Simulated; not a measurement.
# The cost of calculations on C2HBF

C2HBF (SMILES B#C[CH+]F) has 5 atoms, and is taken here with a charge of +1 and with spin multiplicity 1. A run at the CCSD(T)/def2-TZVPP level (138 basis functions) finished in 12 s, on 2 threads of an Intel Xeon 6975P-C (Granite Rapids). Every run below took under a minute.

Neighbour distances: C–F 1.28 Å, C–C 1.34 Å, B–C 1.44 Å, C–H 1.10 Å. Single points, run with an electronic-structure code. Settings: def2-TZVPP (138 functions). Each run used 2 threads of an Intel Xeon 6975P-C (Granite Rapids).

| Method | Energy (hartree) | Correlation energy (hartree) | HOMO–LUMO gap (eV) | Wall time | Notes |
| --- | --- | --- | --- | --- | --- |
| PBE-D4 | −200.78761 | – | – | 0.90 s |  |
| r²SCAN-D4 | −200.90452 | – | – | 1.1 s |  |
| B3LYP-D4 | −201.01693 | – | – | 0.80 s |  |
| PBE0-D4 | −200.77823 | – | 2.47 | 0.75 s |  |
| ωB97M-V | −200.94437 | – | – | 2.0 s |  |
| CCSD(T) | −200.63879 | −0.68086 | – | 12 s | 4 frozen orbitals |

On like hardware and at like settings, ωB97M-V took about 1.8 times as long as r²SCAN-D4, and CCSD(T) about 11 times. No ratio to r²SCAN-D4 is drawn for B3LYP-D4 or PBE0-D4, because of a very short run. The T1 diagnostic reaches 0.048, so coupled cluster is less dependable here than usual.

The CCSD(T) run was launched with `dft run in.yaml --threads 2 --pin off --events-out ev --progress --plain --max-ram 4352MiB`.

Times are wall-clock times, each measured once on a shared host, where other jobs can slow it. The times of the program are those of a development build of December 2026. Unless noted, its times include a search for a lower state from other starts. The results hold for the settings shown, and need not be converged.
